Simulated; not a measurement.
# What PBE and RPA@PBE cost for WCo2

WCo2 has 3 atoms, and is taken here as neutral and with spin multiplicity 1. A run at the RPA@PBE/def2-TZVP level (130 basis functions) needed 13 s, on 4 threads of an Arm Neoverse V2, building on an earlier run. Every run below took under a minute.

Neighbour distances: W–Co 2.04 Å. Single points, run with an electronic-structure code. Settings: def2-TZVP (130 functions); no search from other starts; core potential; started from an earlier run. Hardware for each run: 4 threads of an Arm Neoverse V2.

| Method | Energy (hartree) | Correlation energy (hartree) | HOMO–LUMO gap (eV) | Dipole (D) | Wall time | Notes |
| --- | --- | --- | --- | --- | --- | --- |
| BLYP-D4 | −2832.72750 | – | 0.26 | – | 1.6 s |  |
| PBE-D4 | −2832.13808 | – | 0.27 | – | 1.6 s |  |
| r²SCAN-D4 | −2832.47622 | – | 0.42 | – | 4.2 s |  |
| CAM-B3LYP-D4 | −2832.45601 | – | 3.68 | – | 8.0 s |  |
| LC-ωPBE | −2831.92803 | – | 5.79 | – | 8.0 s |  |
| PBE0-D4 | −2831.89347 | – | 1.58 | 1.10 | 5.5 s | also forces |
| B2PLYP | −2831.91950 | – | – | – | 6.5 s | 10 frozen orbitals |
| RPA@PBE | −2830.82737 | −2.76050 | – | – | 13 s | 10 frozen orbitals |

No ratio to PBE-D4 is drawn for the higher levels, because of different settings or a start from an earlier run.

The RPA@PBE run was launched with `dft run in.yaml --threads 4 --pin off --events-out ev --progress --plain --max-ram 3916MiB`.

Times are wall-clock times, each measured once on a host shared with other jobs, which makes it rough. The program was a development build of December 2026, and later builds may differ in speed. Results belong to these settings; their convergence is not shown here.
